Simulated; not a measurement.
# Timings for CFMgSi: HF and r²SCAN

CFMgSi (SMILES [F][Mg-]1[C+]=[Si+]1) has 4 atoms, and is taken here with a charge of +1 and with spin multiplicity 1. A run at the r²SCAN-D4/def2-SVP level (64 basis functions) needed 1.4 s, on 2 threads of an Arm Neoverse V1. Every run below took under ten seconds.

Neighbour distances: Mg–Si 3.05 Å, Mg–F 1.71 Å, Si–C 1.76 Å, Mg–C 2.12 Å. Single points, run with an electronic-structure code. Hardware for each run: 2 threads of an Arm Neoverse V1.

| Method | Basis | Energy (hartree) | Wall time | Notes |
| --- | --- | --- | --- | --- |
| r²SCAN-D4 | def2-SVP (64 functions) | −626.69237 | 1.4 s | no search from other starts |
| HF | STO-3G (28 functions) | −617.82218 | 0.22 s |  |

No cost ratio is given, since the runs differ in settings.

The r²SCAN-D4/def2-SVP run was launched with `dft run input.yaml --threads 2 --pin off --max-ram 4350MiB --events-out events.jsonl --progress --plain --runs-dir runs`.

Each time is the wall time of a single run on a shared host, where other jobs can slow it. The times of the program are those of a development build of December 2026. Unless noted, its times include a search for a lower state from other starts. Results belong to these settings; their convergence is not shown here.
